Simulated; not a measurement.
# Pd3Au: results and run times by method

The system is a crystal of composition Pd3Au. A relaxation of cell and atoms at the r²SCAN level (4 atoms, 12×12×12 k mesh) needed 2.5 min, on 1 thread of an Arm Neoverse V1.

Starting cell: 4 atoms, space group Pm-3m, edges of 4.005 Å, angles of 90°, 16.06 Å³ per atom. Relaxations of cell and atoms, computed with an electronic-structure code. Settings: a 12×12×12 k mesh; no spin polarisation.

| Method | Basis | Relaxed volume (Å³/atom) | Gap (eV) | Wall time | Hardware | Notes |
| --- | --- | --- | --- | --- | --- | --- |
| PBE | PAW, 420 eV | 15.96 | none | 63 s | 1 thread, Intel Xeon Platinum 8259CL (Cascade Lake) | also fields on a grid |
| r²SCAN | PAW, 500 eV | 15.55 | none | 2.5 min | 1 thread, Arm Neoverse V1 |  |

No ratio is drawn from the two times, since the runs differ in hardware and settings.

The r²SCAN run was launched with `dft run input.yaml --threads 1 --pin off --max-ram 2560MiB --backend cpu --events-out ev --progress --plain --runs-dir out`.

Each time is the wall time of a single run on a host shared with other jobs, which makes it rough. The program was a development build of December 2026, and later builds may differ in speed. The results hold for the settings shown, and need not be converged.
